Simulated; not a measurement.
# CuH4O2 at 3 levels of theory: results, times and hardware

CuH4O2 has 7 atoms, and is taken here as neutral and with spin multiplicity 2. A run at the PBE0-D4/def2-TZVP level (131 basis functions) finished in 2.2 s, on 4 threads of an Arm Neoverse V1, building on an earlier run. Every run below took under ten seconds.

Neighbour distances: Cu–O 1.91 Å, O–H 0.96 Å. Single points, run with an electronic-structure code. Settings: def2-TZVP (131 functions); unrestricted; no search from other starts; started from an earlier run. Each one ran with 4 threads of an Arm Neoverse V1.

| Method | Energy (hartree) | Wall time |
| --- | --- | --- |
| PBE-D4 | −1793.00839 | 1.6 s |
| r²SCAN-D4 | −1793.31728 | 3.4 s |
| PBE0-D4 | −1792.99960 | 2.2 s |

No ratio to PBE-D4 is drawn for r²SCAN-D4 or PBE0-D4, because of a start from an earlier run.

The PBE0-D4 run was launched with `dft run in.yaml --threads 4 --pin off --events-out ev --progress --plain --max-ram 3916MiB`.

Times are wall-clock times, each measured once on a host shared with other jobs, which makes it rough. The program was a development build of December 2026, and later builds may differ in speed. Results belong to these settings; their convergence is not shown here.
